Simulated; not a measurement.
# How long does r²SCAN take for Mo5Si3?

The system is a crystal of composition Mo5Si3. A relaxation of cell and atoms at the r²SCAN level (16 atoms, 8×8×8 k mesh) finished in 64 s, on 8 threads of an Intel Xeon 6975P-C (Granite Rapids). Every run below took under five minutes.

Starting cell: 16 atoms, space group I4/mcm, edges of 7.247 Å, angles of 96.6°, 96.6° and 140.5°, 14.24 Å³ per atom. Relaxations of cell and atoms, computed with an electronic-structure code. Settings: an 8×8×8 k mesh; no spin polarisation.
- LDA (plane waves to 420 eV with PAW (an earlier set)): 24 s on 8 threads of an AMD EPYC 9R45 (Zen 5); relaxed volume 13.81 Å³/atom, no gap
- PBEsol (plane waves to 420 eV with PAW (an earlier set)): 24 s on 8 threads of an AMD EPYC 9R45 (Zen 5); relaxed volume 14.04 Å³/atom, no gap
- r²SCAN (plane waves to 500 eV with PAW (an earlier set); also fields on a grid): 64 s on 8 threads of an Intel Xeon 6975P-C (Granite Rapids); relaxed volume 14.22 Å³/atom, no gap

No ratio to LDA is drawn for r²SCAN, since the runs differ in hardware and settings.

The r²SCAN run was launched with `dft run input.yaml --threads 8 --pin off --max-ram 22528MiB --backend cpu --events-out ev --progress --plain --runs-dir out`.

Times are wall-clock times, each measured once on a host shared with other jobs, which makes it rough. The program was a development build of December 2026, and later builds may differ in speed. The results hold for the settings shown, and need not be converged.
